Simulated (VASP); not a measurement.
# What PBE and r²SCAN cost for CaZnBr4

The system is a crystal of composition CaZnBr4. A relaxation of cell and atoms at the r²SCAN level (6 atoms, 4×4×8 k mesh) needed 85 min in VASP, with 1 MPI rank on an Intel Xeon.

Starting cell: 6 atoms, space group Cmmm, edges of 6.677, 6.677 and 4.054 Å, angles of 90°, 90° and 89.9°, 30.12 Å³ per atom. Relaxations of cell and atoms, run with VASP 6.6.1. Settings: a 4×4×8 k mesh; no spin polarisation.

| Method | Basis | Relaxed volume (Å³/atom) | Gap (eV) | Wall time | Hardware |
| --- | --- | --- | --- | --- | --- |
| PBE | PAW (Br, Ca_sv, Zn), 500 eV | 30.18 | 2.09 | 8.6 min | 1 MPI rank, AMD EPYC (Zen 5) |
| r²SCAN | PAW (Br, Ca_sv, Zn), 550 eV | 29.13 | 2.74 | 85 min | 1 MPI rank, Intel Xeon |

No ratio is drawn from the two times, since the runs differ in hardware and settings. The time of r²SCAN includes a first relaxation with PBE, which took 6.7 min.

Each step of the r²SCAN run was launched with `mpirun -np 1 vasp_std > vasp.out`.

Times are wall-clock times, each measured once on a host shared with other jobs, which makes it rough. Gaps are read on the k mesh, which can miss the band edges. The results hold for the settings shown, and need not be converged.
